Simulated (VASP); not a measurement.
TeOCl2 at 2 levels of theory: results, times and hardware

The system is a crystal of composition TeOCl2. A run at the r²SCAN level (16 atoms, 4×3×4 k mesh) took 50 min in VASP, with 1 MPI rank on an Intel Xeon.

Cell: 16 atoms, space group P2_1, edges of 6.333, 9.521 and 6.096 Å, angles of 90°, 96.2° and 90°, 22.84 Å³ per atom. Single point with forces and stress, run with VASP 6.6.1. Settings: plane waves to 600 eV with PAW (Cl, O, Te); a 4×3×4 k mesh; no spin polarisation. PBE took 9.6 min with 1 MPI rank on an AMD EPYC (Zen 5). Result: gap 1.62 eV, pressure 1.5 GPa, largest force 3.714 eV/Å.

The forces show that the atoms are well away from equilibrium.

Another cell: 16 atoms, space group P2_1, edges of 6.380, 9.593 and 6.142 Å, angles of 90°, 96.2° and 90°, 23.35 Å³ per atom. Single point with forces and stress, run with VASP 6.6.1. Settings: plane waves to 660 eV with PAW (Cl, O, Te); a 4×3×4 k mesh; no spin polarisation. r²SCAN took 50 min with 1 MPI rank on an Intel Xeon. Result: gap 1.87 eV, pressure −2.1 GPa, largest force 4.207 eV/Å.

The forces show that the atoms are well away from equilibrium. The time of r²SCAN includes a first step with PBE, which took 15 min.

Each step of the r²SCAN run was launched with:
    mpirun -np 1 vasp_std > vasp.out

Each time is the wall time of a single run on a shared host, where other jobs can slow it. Gaps are read on the k mesh, which can miss the band edges. The results hold for the settings shown, and need not be converged.
